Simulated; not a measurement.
# How long does CCSD(T) take for GaAlNH?

GaAlNH has 4 atoms, and is taken here with a charge of +1 and with spin multiplicity 2. A run at the CCSD(T)/cc-pVDZ level (64 basis functions) took 40 s, on 1 thread of an Arm Neoverse V1. Every run below took under a minute.

Neighbour distances: Ga–Al 2.59 Å, Al–N 1.72 Å, N–H 1.02 Å. Single points, computed with an electronic-structure code. Settings: cc-pVDZ (64 functions). Each one ran with 1 thread of an Arm Neoverse V1.

| Method | Energy (hartree) | Correlation energy (hartree) | Wall time | Notes |
| --- | --- | --- | --- | --- |
| HF | −2219.89749 | – | 14 s | unrestricted |
| CCSD(T) | −2220.15078 | −0.25728 | 40 s | 20 frozen orbitals; restricted open-shell; also forces |

No ratio is drawn from the two times, since the runs differ in settings. ⟨S²⟩ of the unrestricted determinant reaches 0.92, against 0.75 for a pure spin state.

The CCSD(T) run was launched with `dft run in.yaml --threads 1 --pin off --events-out ev --progress --plain --max-ram 2393MiB`.

Times are wall-clock times, each measured once on a shared host, where other jobs can slow it. The program was a development build of December 2026, and later builds may differ in speed. Unless noted, its times include a search for a lower state from other starts. The results hold for the settings shown, and need not be converged.
